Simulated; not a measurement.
What HF and r²SCAN cost for GeSi2HF

GeSi2HF (SMILES [F][Ge]=[Si]=[SiH+]) has 5 atoms, and is taken here with a charge of +1 and with spin multiplicity 2. A run at the r²SCAN-D4/def2-SVP level (87 basis functions) needed 2.8 s, on 2 threads of an Intel Xeon at 2.7 GHz.

Neighbour distances: Ge–Si 2.53 Å, Ge–F 1.82 Å, Si–Si 2.30 Å, Si–H 1.50 Å. Single points, computed with an electronic-structure code. Settings: unrestricted. Hardware for each run: 2 threads of an Intel Xeon at 2.7 GHz.

Method     Basis                    Energy (hartree)  Wall time  Notes
r²SCAN-D4  def2-SVP (87 functions)  −2755.44585       2.8 s      no search from other starts
HF         STO-3G (42 functions)    −2721.29227       3.6 s

No ratio is drawn from the two times, since the runs differ in settings. ⟨S²⟩ of the unrestricted determinant reaches 1.10, against 0.75 for a pure spin state.

The r²SCAN-D4/def2-SVP run was launched with:
    dft run input.yaml --threads 2 --pin off --max-ram 4350MiB --events-out events.jsonl --progress --plain --runs-dir runs

Times are wall-clock times, each measured once on a host shared with other jobs, which makes it rough. The program was a development build of December 2026, and later builds may differ in speed. Unless noted, its times include a search for a lower state from other starts. Results belong to these settings; their convergence is not shown here.
